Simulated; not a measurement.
# C4H5FOSe at 2 levels of theory: results, times and hardware

C4H5FOSe (SMILES COC1C=C(F)[Se]1) has 12 atoms, and is taken here as neutral and with spin multiplicity 1. A run at the r²SCAN-D4/def2-SVP level (141 basis functions) finished in 2.2 s, on 4 threads of an Arm Neoverse V1. Every run below took under ten seconds.

Neighbour distances include: C–Se 1.91 to 2.02 Å, C–F 1.32 Å, C–O 1.38 to 1.41 Å, C–C 1.33 to 1.51 Å. Single points, computed with an electronic-structure code. Hardware for each run: 4 threads of an Arm Neoverse V1.
- r²SCAN-D4 (def2-SVP, 141 functions; no search from other starts): 2.2 s; energy −2731.25289 hartree
- HF (STO-3G, 53 functions): 0.26 s; energy −2697.90608 hartree

No ratio is drawn from the two times, since the runs differ in settings.

The r²SCAN-D4/def2-SVP run was launched with `dft run input.yaml --threads 4 --pin off --max-ram 7830MiB --events-out events.jsonl --progress --plain --runs-dir runs`.

Each time is the wall time of a single run on a host shared with other jobs, which makes it rough. The times of the program are those of a development build of December 2026. Unless noted, its times include a search for a lower state from other starts. Results belong to these settings; their convergence is not shown here.
